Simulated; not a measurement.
# C5H6FNS: results and run times by method

C5H6FNS (SMILES CCc1csnc1F) has 14 atoms, and is taken here as neutral and with spin multiplicity 1. A run at the CCSD(T)/def2-SVP level (146 basis functions) took 38 s, on 4 threads of an Arm Neoverse V1. Every run below took under a minute.

Neighbour distances include: N–S 1.67 Å, C–S 1.73 Å, C–F 1.33 Å, C–N 1.30 Å. Single points, computed with an electronic-structure code. Each run used 4 threads of an Arm Neoverse V1.
- MP2 (def2-TZVPP, 343 functions; 12 frozen orbitals): 12 s; energy −745.81377 hartree, correlation energy −1.43561 hartree
- CCSD(T) (def2-SVP, 146 functions; 12 frozen orbitals): 38 s; energy −745.07442 hartree, correlation energy −1.24386 hartree

No cost ratio is given, since the runs differ in settings.

Another geometry was used too. Neighbour distances include: N–S 1.63 Å, C–S 1.72 Å, C–F 1.33 Å, C–N 1.30 Å. Single point, computed with an electronic-structure code. Settings: def2-SVP (146 functions); no search from other starts. r²SCAN-D4 took 2.1 s on 4 threads of an Arm Neoverse V1. Result: energy −746.32038 hartree.

The CCSD(T)/def2-SVP run was launched with `dft run input.yaml --threads 4 --pin off --max-ram 7830MiB --events-out events.jsonl --progress --plain --runs-dir runs`.

Each time is the wall time of a single run on a shared host, where other jobs can slow it. The program was a development build of December 2026, and later builds may differ in speed. Unless noted, its times include a search for a lower state from other starts. The results hold for the settings shown, and need not be converged.
